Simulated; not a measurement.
# In3H11O10: results and run times by method

In3H11O10 has 24 atoms, and is taken here with a charge of +1 and with spin multiplicity 2. A run at the HSE06-D4/def2-TZVP level (526 basis functions) needed 9.0 s, on one NVIDIA H100 GPU and 2 threads of an AMD EPYC 7R13 (Zen 3), building on an earlier run. Every run below took under a minute.

Neighbour distances: In–In 3.17 to 3.26 Å, In–O 2.00 to 2.34 Å, O–H 0.97 to 1.01 Å. Single points, computed with an electronic-structure code. Settings: def2-TZVP (526 functions); unrestricted; no search from other starts; density fitting; core potential. Each one ran with one NVIDIA H100 GPU and 2 threads of an AMD EPYC 7R13 (Zen 3).

| Method | Energy (hartree) | Wall time | Notes |
| --- | --- | --- | --- |
| PBE-D4 | −1328.83300 | 8.5 s | started from an earlier run |
| HSE06-D4 | −1328.73519 | 9.0 s | started from an earlier run |
| PBE0-D4 | −1328.77122 | 17 s |  |

No ratio to PBE-D4 is drawn for HSE06-D4 or PBE0-D4, because of different settings or a start from an earlier run.

The HSE06-D4 run was launched with `dft run in.yaml --threads 2 --pin off --events-out ev --progress --plain --max-ram 32768MiB --backend cuda --devices 0, --max-vram 18GiB`.

Each time is the wall time of a single run on a shared host, where other jobs can slow it. Other jobs may have used the GPU too. The program was a development build of December 2026, and later builds may differ in speed. The results hold for the settings shown, and need not be converged.
